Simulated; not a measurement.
# NbZn31S32: results and run times by method

The system is a supercell of composition NbZn31S32. A run at the HSE06 level (64 atoms, 1×1×1 shifted k mesh) finished in 71 s, on one NVIDIA GB200 GPU and 8 threads of an Arm Neoverse V2. Every run below took under five minutes.

Cell: 64 atoms, edges of 10.713 Å, angles of 90°, 19.21 Å³ per atom. Single point with forces, populations and analysis of states, run with an electronic-structure code. Settings: plane waves to 420 eV with PAW; a 1×1×1 shifted k mesh; spin-polarised; symmetry off. HSE06 took 71 s on one NVIDIA GB200 GPU and 8 threads of an Arm Neoverse V2. Result: largest force 0.399 eV/Å.

At one k point in this cell, the results of HSE06 may be off.

Starting cell: 64 atoms, edges of 10.713 Å, angles of 90°, 19.21 Å³ per atom. Its atoms' positions may differ from those above. Relaxation of the atoms, run with an electronic-structure code. Further output: populations. Settings: plane waves to 420 eV with PAW; a 1×1×1 shifted k mesh; spin-polarised; symmetry off. PBEsol took 8.3 s on one NVIDIA GB200 GPU and 8 threads of an Arm Neoverse V2. Result: gap 0.12 eV, net moment 1.00 μB.

The HSE06 run was launched with `dft run in.yaml --threads 8 --pin off --max-ram 118750MiB --runs-dir r --events-out ev --progress --plain --backend cuda --devices 0, --max-vram 170GiB`.

Times are wall-clock times, each measured once on a shared host, where other jobs can slow it. Other jobs may have used the GPU too. The program was a development build of December 2026, and later builds may differ in speed. With spin, its times can include a search for a lower state. Gaps lie between the cell's highest filled and lowest empty level on the k mesh. Results belong to these settings; their convergence is not shown here.
